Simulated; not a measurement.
# What HF and r²SCAN cost for CH4F2NSi

CH4F2NSi (SMILES CN[Si](F)F) has 9 atoms, and is taken here as neutral and with spin multiplicity 2. A run at the r²SCAN-D4/def2-SVP level (94 basis functions) needed 1.5 s, on 2 threads of an Intel Xeon 6975P-C (Granite Rapids).

Neighbour distances include: Si–F 1.61 Å, Si–N 1.72 Å, C–N 1.44 Å, N–H 1.01 Å. Single points, computed with an electronic-structure code. Settings: unrestricted. Each run used 2 threads of an Intel Xeon 6975P-C (Granite Rapids).

| Method | Basis | Energy (hartree) | Wall time | Notes |
| --- | --- | --- | --- | --- |
| r²SCAN-D4 | def2-SVP (94 functions) | −584.04805 | 1.5 s | no search from other starts |
| HF | STO-3G (33 functions) | −575.16531 | 0.14 s |  |

No cost ratio is given, since the runs differ in settings.

The r²SCAN-D4/def2-SVP run was launched with `dft run input.yaml --threads 2 --pin off --max-ram 4350MiB --events-out events.jsonl --progress --plain --runs-dir runs`.

Each time is the wall time of a single run on a host shared with other jobs, which makes it rough. The program was a development build of December 2026, and later builds may differ in speed. Unless noted, its times include a search for a lower state from other starts. The results hold for the settings shown, and need not be converged.
